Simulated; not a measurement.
# The cost of calculations on Mg4SnSi

The system is a periodic cell of composition Mg4SnSi. A run at the HSE06 level (96 atoms, 1×1×1 k mesh) finished in 49 s, on one NVIDIA GB200 GPU and 8 threads of an Arm Neoverse V2. Every run below took under a minute.

Cell: 96 atoms, space group P1, edges of 13.073 Å, angles of 90°, 23.27 Å³ per atom. Single point with forces, populations and analysis of states, run with an electronic-structure code. Settings: plane waves to 420 eV with PAW; a 1×1×1 k mesh; no spin polarisation. HSE06 took 49 s on one NVIDIA GB200 GPU and 8 threads of an Arm Neoverse V2. Result: gap 0.33 eV, largest force 0.037 eV/Å.

Starting cell: 96 atoms, space group P1, edges of 13.069 Å, angles of 90°, 23.25 Å³ per atom. Relaxation of the atoms and part of the cell, computed with an electronic-structure code. Further output: populations. Settings: plane waves to 420 eV with PAW; a 1×1×1 shifted k mesh; no spin polarisation; symmetry off. PBEsol took 7.2 s on one NVIDIA GB200 GPU and 8 threads of an Arm Neoverse V2. Result: relaxed volume 23.27 Å³/atom, gap 0.33 eV.

The HSE06 run was launched with `dft run in.yaml --threads 8 --pin off --max-ram 118750MiB --runs-dir r --events-out ev --progress --plain --backend cuda --devices 0, --max-vram 170GiB`.

Each time is the wall time of a single run on a shared host, where other jobs can slow it. Other jobs may have used the GPU too. The times of the program are those of a development build of December 2026. Gaps are read on the k mesh, which can miss the band edges. The results hold for the settings shown, and need not be converged.
